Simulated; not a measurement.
Mo24HTe47: results and run times by method

The system is a supercell of composition Mo24HTe47. A run at the HSE06 level (72 atoms, 1×1×1 shifted k mesh) needed 3.5 min, on one NVIDIA H100 GPU and 4 threads of an AMD EPYC 7R13 (Zen 3), building on an earlier run.

Cell: 72 atoms, edges of 12.031, 12.031 and 13.773 Å, angles of 90°, 90° and 120°, 23.98 Å³ per atom. Single points with forces, run with an electronic-structure code. Settings: spin-polarised; total moment held. Hardware for each run: one NVIDIA H100 GPU and 4 threads of an AMD EPYC 7R13 (Zen 3).

Method  Basis                         k mesh         Gap (eV)  Largest force (eV/Å)  Net moment (μB)  Wall time  Notes
PBE     PAW (an earlier set), 420 eV  1×1×1 shifted  0.26      0.019                 1.00             5.7 s      started from an earlier run
r²SCAN  PAW (an earlier set), 500 eV  2×2×2 shifted  0.39      0.285                 1.00             54 s
HSE06   PAW (an earlier set), 420 eV  1×1×1 shifted  –         0.548                 –                3.5 min    started from an earlier run; also populations, field gradients and analysis of states

No ratio to PBE is drawn for r²SCAN or HSE06, since the runs differ in settings. At one k point in this cell, the results of HSE06 may be off.

Times are wall-clock times, each measured once on a shared host, where other jobs can slow it. Other jobs may have used the GPU too. The program was a development build of December 2026, and later builds may differ in speed. With spin, its times can include a search for a lower state. Gaps lie between the cell's highest filled and lowest empty level on the k mesh. Results belong to these settings; their convergence is not shown here.
